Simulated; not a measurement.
# Timings for CLiOSi: r²SCAN, CCSD(T) and more

CLiOSi (SMILES [O-][Si]1=[C+][Li-]1) has 4 atoms, and is taken here with a charge of −1 and with spin multiplicity 1. A run at the CCSD(T)/def2-TZVPPD level (147 basis functions) took 16 s, on 2 threads of an Arm Neoverse V2. Every run below took under a minute.

Neighbour distances: Si–O 1.55 Å, Si–C 1.70 Å, Li–Si 2.68 Å, Li–C 1.87 Å. Single points, computed with an electronic-structure code. Hardware for each run: 2 threads of an Arm Neoverse V2.
- PBE0 (def2-TZVPD, 137 functions; also forces): 1.9 s; energy −410.07186 hartree, HOMO–LUMO gap 2.08 eV
- CCSD(T) (def2-TZVPPD, 147 functions; 7 frozen orbitals): 16 s; energy −409.67788 hartree, correlation energy −0.61510 hartree

No ratio is drawn from the two times, since the runs differ in settings.

Another geometry was used too. Neighbour distances: Si–O 1.55 Å, Si–C 1.74 Å, Li–Si 2.67 Å, Li–C 1.88 Å. Single point, computed with an electronic-structure code. Settings: def2-SVPD (79 functions); no search from other starts. r²SCAN-D4 took 1.5 s on 2 threads of an Arm Neoverse V2. Result: energy −410.01949 hartree.

The CCSD(T)/def2-TZVPPD run was launched with `dft run input.yaml --threads 2 --pin off --max-ram 4350MiB --events-out events.jsonl --progress --plain --runs-dir runs`.

Each time is the wall time of a single run on a host shared with other jobs, which makes it rough. The program was a development build of December 2026, and later builds may differ in speed. Unless noted, its times include a search for a lower state from other starts. Results belong to these settings; their convergence is not shown here.
